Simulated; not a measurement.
# How long does r²SCAN take for C3H8Ga?

C3H8Ga (SMILES CC[CH2][GaH+]) has 12 atoms, and is taken here with a charge of +1 and with spin multiplicity 1. A run at the r²SCAN-D4/def2-SVP level (114 basis functions) took 1.9 s, on 2 threads of an Intel Xeon at 2.7 GHz.

Neighbour distances: Ga–C 2.11 Å, C–C 1.51 to 1.52 Å, Ga–H 1.62 Å, C–H 1.09 to 1.11 Å. Single points, run with an electronic-structure code. Hardware for each run: 2 threads of an Intel Xeon at 2.7 GHz.

| Method | Basis | Energy (hartree) | Wall time | Notes |
| --- | --- | --- | --- | --- |
| r²SCAN-D4 | def2-SVP (114 functions) | −2043.27660 | 1.9 s | no search from other starts |
| HF | STO-3G (41 functions) | −2017.53617 | 0.32 s |  |

No ratio is drawn from the two times, since the runs differ in settings.

The r²SCAN-D4/def2-SVP run was launched with `dft run input.yaml --threads 2 --pin off --max-ram 4350MiB --events-out events.jsonl --progress --plain --runs-dir runs`.

Times are wall-clock times, each measured once on a shared host, where other jobs can slow it. The times of the program are those of a development build of December 2026. Unless noted, its times include a search for a lower state from other starts. Results belong to these settings; their convergence is not shown here.
